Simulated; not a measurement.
# CHCl2Si at 2 levels of theory: results, times and hardware

CHCl2Si (SMILES [CH+]=[Si](Cl)Cl) has 5 atoms, and is taken here with a charge of +1 and with spin multiplicity 3, which need not be its ground state. A run at the CCSD(T)/def2-TZVP level (148 basis functions) needed 93 s, on 1 thread of an Intel Xeon Platinum 8259CL (Cascade Lake).

Neighbour distances: Si–Cl 1.99 Å, Si–C 1.77 Å, C–H 1.10 Å. Single points, computed with an electronic-structure code. Settings: unrestricted. Each one ran with 1 thread of an Intel Xeon Platinum 8259CL (Cascade Lake).
- PBE0 (def2-TZVPD, 181 functions; also forces): 14 s; energy −1247.83980 hartree
- CCSD(T) (def2-TZVP, 148 functions; 16 frozen orbitals): 93 s; energy −1246.78878 hartree, correlation energy −0.63251 hartree

No ratio is drawn from the two times, since the runs differ in settings.

The CCSD(T)/def2-TZVP run was launched with `dft run input.yaml --threads 1 --pin off --max-ram 2610MiB --events-out events.jsonl --progress --plain --runs-dir runs`.

Times are wall-clock times, each measured once on a host shared with other jobs, which makes it rough. The times of the program are those of a development build of December 2026. Unless noted, its times include a search for a lower state from other starts. Results belong to these settings; their convergence is not shown here.
